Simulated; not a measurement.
CH5FN2Si: results and run times by method

CH5FN2Si has 10 atoms, and is taken here with a charge of +1 and with spin multiplicity 2. A run at the B97M-V/x2c-TZVPPall level (236 basis functions) finished in 34 s, on 4 threads of an Arm Neoverse V1. Every run below took under a minute.

Neighbour distances include: Si–F 1.61 Å, Si–N 1.69 to 1.73 Å, C–N 1.26 Å, Si–H 1.48 Å. Single points with forces, computed with an electronic-structure code. Settings: unrestricted. Each one ran with 4 threads of an Arm Neoverse V1.

Method  Basis                         Energy (hartree)  Wall time
PBEsol  aug-cc-pVDZ (164 functions)   −537.88640        7.0 s
B97M-V  x2c-TZVPPall (236 functions)  −540.46778        34 s

No ratio is drawn from the two times, since the runs differ in settings.

The B97M-V/x2c-TZVPPall run was launched with:
    dft run in.yaml --threads 4 --pin off --events-out ev --progress --plain --max-ram 10444MiB

Each time is the wall time of a single run on a shared host, where other jobs can slow it. The program was a development build of December 2026, and later builds may differ in speed. Unless noted, its times include a search for a lower state from other starts. Results belong to these settings; their convergence is not shown here.
